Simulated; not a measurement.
# What PBEsol and HSE06 cost for PtSi47C48

The system is a supercell of composition PtSi47C48 with a charge of −1 per cell. A run at the HSE06 level (96 atoms, 1×1×1 shifted k mesh) finished in 1.9 min, on one NVIDIA H100 GPU and 2 threads of an AMD EPYC 7R13 (Zen 3).

Cell: 96 atoms, edges of 9.234, 10.663 and 10.076 Å, angles of 90°, 10.33 Å³ per atom. Single point with forces, populations and analysis of states, run with an electronic-structure code. Settings: plane waves to 420 eV with PAW; a 1×1×1 shifted k mesh; spin-polarised; symmetry off. HSE06 took 1.9 min on one NVIDIA H100 GPU and 2 threads of an AMD EPYC 7R13 (Zen 3). Result: largest force 0.185 eV/Å.

At one k point in this cell, the results of HSE06 may be off.

Starting cell: 96 atoms, edges of 9.234, 10.663 and 10.076 Å, angles of 90°, 10.33 Å³ per atom. Its atoms' positions may differ from those above. Relaxation of the atoms, computed with an electronic-structure code. Further output: populations. Settings: plane waves to 420 eV with PAW; a 1×1×1 shifted k mesh; spin-polarised; symmetry off. PBEsol took 23 s on one NVIDIA H100 GPU and 2 threads of an AMD EPYC 7R13 (Zen 3). Result: gap 0.38 eV, net moment 3.00 μB.

The HSE06 run was launched with `dft run in.yaml --threads 2 --pin off --max-ram 30400MiB --runs-dir r --events-out ev --progress --plain --backend cuda --devices 0, --max-vram 18GiB`.

Times are wall-clock times, each measured once on a shared host, where other jobs can slow it. Other jobs may have used the GPU too. The program was a development build of December 2026, and later builds may differ in speed. With spin, its times can include a search for a lower state. Gaps lie between the cell's highest filled and lowest empty level on the k mesh. Results belong to these settings; their convergence is not shown here.
